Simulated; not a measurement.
# How long does r²SCAN take for C4H7ClGeO?

C4H7ClGeO (SMILES ClC12CC1C2[O][GeH3]) has 14 atoms, and is taken here as neutral and with spin multiplicity 1. A run at the r²SCAN-D4/def2-SVP level (155 basis functions) finished in 2.6 s, on 4 threads of an Arm Neoverse V1. Every run below took under ten seconds.

Neighbour distances include: Ge–O 1.77 Å, C–Cl 1.71 Å, C–O 1.37 Å, C–C 1.49 to 1.50 Å. Single points, run with an electronic-structure code. Each run used 4 threads of an Arm Neoverse V1.
- r²SCAN-D4 (def2-SVP, 155 functions; no search from other starts): 2.6 s; energy −2768.23466 hartree
- HF (STO-3G, 59 functions): 0.32 s; energy −2733.78028 hartree

No ratio is drawn from the two times, since the runs differ in settings.

The r²SCAN-D4/def2-SVP run was launched with `dft run input.yaml --threads 4 --pin off --max-ram 7830MiB --events-out events.jsonl --progress --plain --runs-dir runs`.

Each time is the wall time of a single run on a shared host, where other jobs can slow it. The times of the program are those of a development build of December 2026. Unless noted, its times include a search for a lower state from other starts. The results hold for the settings shown, and need not be converged.
